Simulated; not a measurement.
VN3H6S at 2 levels of theory: results, times and hardware

VN3H6S has 11 atoms, and is taken here as neutral and with spin multiplicity 1. A run at the r²SCAN-D4/def2-SVP level (121 basis functions) needed 4.8 s, on 2 threads of an Intel Xeon Platinum 8259CL (Cascade Lake). Every run below took under ten seconds.

Neighbour distances include: V–S 2.25 Å, V–N 1.72 to 1.98 Å, N–S 1.75 Å, V–H 2.24 Å. Single points, computed with an electronic-structure code. Each one ran with 2 threads of an Intel Xeon Platinum 8259CL (Cascade Lake).

Method     Basis                     Energy (hartree)  HOMO–LUMO gap (eV)  Wall time  Notes
r²SCAN-D4  def2-SVP (121 functions)  −1509.55899       1.01                4.8 s      no search from other starts
HF         STO-3G (48 functions)     −1491.07555       –                   1.1 s

No cost ratio is given, since the runs differ in settings.

The r²SCAN-D4/def2-SVP run was launched with:
    dft run input.yaml --threads 2 --pin off --max-ram 5220MiB --events-out events.jsonl --progress --plain --runs-dir runs

Times are wall-clock times, each measured once on a host shared with other jobs, which makes it rough. The program was a development build of December 2026, and later builds may differ in speed. Unless noted, its times include a search for a lower state from other starts. Results belong to these settings; their convergence is not shown here.
